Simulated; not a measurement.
# The cost of calculations on InAlPH4Cl

InAlPH4Cl has 8 atoms, and is taken here as neutral and with spin multiplicity 1. A run at the CCSD(T)/def2-TZVPP level (232 basis functions) finished in 95 s, on 4 threads of an Arm Neoverse V2.

Neighbour distances include: In–Cl 3.00 Å, In–P 2.54 Å, In–Al 3.22 Å, Al–Cl 2.16 Å. Single points, run with an electronic-structure code. Settings: core potential. Each run used 4 threads of an Arm Neoverse V2.

| Method | Basis | Energy (hartree) | Correlation energy (hartree) | HOMO–LUMO gap (eV) | Dipole (D) | Wall time | Notes |
| --- | --- | --- | --- | --- | --- | --- | --- |
| BLYP-D4 | def2-TZVPP (232 functions) | −1236.59009 | – | 3.77 | – | 2.2 s |  |
| revPBE-D4 | def2-TZVPP (232 functions) | −1236.49678 | – | 3.88 | – | 1.9 s |  |
| B97M-V | def2-TZVPP (232 functions) | −1236.38118 | – | 4.24 | – | 8.5 s |  |
| r²SCAN-D4 | def2-TZVPP (232 functions) | −1236.62290 | – | 4.30 | 0.76 | 5.0 s | also forces |
| HSE06-D4 | def2-TZVPP (232 functions) | −1236.21960 | – | 4.79 | – | 3.5 s |  |
| PBE0-D4 | def2-TZVPP (232 functions) | −1236.24248 | – | 5.55 | – | 3.3 s |  |
| r²SCAN0-D4 | def2-TZVPP (232 functions) | −1236.57760 | – | 5.85 | – | 6.0 s |  |
| B2PLYP | def2-TZVPP (232 functions) | −1236.03971 | – | – | – | 6.0 s | 19 frozen orbitals |
| MP2 | def2-QZVPP (412 functions) | −1234.78018 | −0.94469 | – | – | 14 s | 19 frozen orbitals |
| RPA@PBE | def2-TZVPP (232 functions) | −1234.91929 | −1.17868 | – | – | 4.5 s | 19 frozen orbitals |
| CCSD(T) | def2-TZVPP (232 functions) | −1234.59647 | −0.79166 | – | – | 95 s | 19 frozen orbitals |

On like hardware and at like settings, B2PLYP/def2-TZVPP took about 2.7 times as long as BLYP-D4/def2-TZVPP, RPA@PBE/def2-TZVPP about 2.0 times and CCSD(T)/def2-TZVPP about 43 times. No ratio to BLYP-D4/def2-TZVPP is drawn for r²SCAN-D4/def2-TZVPP or MP2/def2-QZVPP, since the runs differ in settings.

The CCSD(T)/def2-TZVPP run was launched with `dft run in.yaml --threads 4 --pin off --events-out ev --progress --plain --max-ram 10444MiB`.

Each time is the wall time of a single run on a shared host, where other jobs can slow it. The program was a development build of December 2026, and later builds may differ in speed. Unless noted, its times include a search for a lower state from other starts. Results belong to these settings; their convergence is not shown here.
